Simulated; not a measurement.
# Sn2SiN4: results and run times by method

The system is a crystal of composition Sn2SiN4. A run at the HSE06 level (14 atoms, 2×4×2 k mesh) took 1.7 min, on one NVIDIA H100 GPU and 2 threads of an AMD EPYC 7R13 (Zen 3). Every run below took under five minutes.

Cell: 14 atoms, space group P2_1/m, edges of 8.599, 3.233 and 8.446 Å, angles of 90°, 120.8° and 90°, 14.40 Å³ per atom. Single points with forces, stress and bands on a path, run with an electronic-structure code. Settings: no spin polarisation. Each run used one NVIDIA H100 GPU and 2 threads of an AMD EPYC 7R13 (Zen 3).
- PBE (plane waves to 420 eV with PAW; 4×8×4 mesh): 48 s; gap 1.14 eV, pressure 4.5 GPa, largest force 0.186 eV/Å
- r²SCAN (plane waves to 500 eV with PAW; 4×8×4 mesh): 31 s; gap 1.54 eV, pressure 0.0 GPa, largest force 0.005 eV/Å
- HSE06 (plane waves to 420 eV with PAW; 2×4×2 mesh): 1.7 min; gap 2.52 eV, pressure −1.4 GPa, largest force 0.187 eV/Å
- PBE0 (plane waves to 420 eV with PAW; 2×4×2 mesh): 99 s; gap 3.24 eV, pressure −1.6 GPa, largest force 0.189 eV/Å

No ratio to PBE is drawn for r²SCAN, HSE06 or PBE0, since the runs differ in settings.

Starting cell: 14 atoms, space group P2_1/m, edges of 8.670, 3.263 and 8.514 Å, angles of 90°, 120.7° and 90°, 14.79 Å³ per atom. Relaxation of cell and atoms, computed with an electronic-structure code. Further output: fields on a grid. Settings: plane waves to 500 eV with PAW; a 4×8×4 k mesh; no spin polarisation. r²SCAN took 57 s on one NVIDIA H100 GPU and 2 threads of an AMD EPYC 7R13 (Zen 3). Result: relaxed volume 14.40 Å³/atom, gap 1.54 eV.

Each time is the wall time of a single run on a shared host, where other jobs can slow it. Other jobs may have used the GPU too. The program was a development build of December 2026, and later builds may differ in speed. Gaps are read on the k mesh, which can miss the band edges. Results belong to these settings; their convergence is not shown here.
